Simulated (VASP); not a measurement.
# How long does r²SCAN take for Cd?

The system is a crystal of composition Cd. A relaxation of cell and atoms at the r²SCAN level (1 atom, 6×6×6 k mesh) took 48 s in VASP, with 1 MPI rank on an Intel Xeon 6975P-C (Granite Rapids).

Starting cell: 1 atom, space group P6/mmm, edges of 3.005, 3.005 and 2.808 Å, angles of 90°, 90° and 120°, 21.96 Å³ per atom. Relaxations of cell and atoms, run with VASP 6.6.1. Settings: plane waves to 600 eV with PAW (Cd); no spin polarisation. Hardware for each run: 1 MPI rank on an Intel Xeon 6975P-C (Granite Rapids).
- PBEsol (21×21×20 mesh): 3.8 min; relaxed volume 23.27 Å³/atom, no gap
- r²SCAN (6×6×6 mesh): 48 s; relaxed volume 23.74 Å³/atom, no gap

No ratio is drawn from the two times, since the runs differ in settings. The time of r²SCAN includes a first step with PBE, which took 2.0 s.

Each step of the r²SCAN run was launched with `mpirun -np 1 vasp_std > vasp.out`.

Each time is the wall time of a single run on a host shared with other jobs, which makes it rough. Results belong to these settings; their convergence is not shown here.
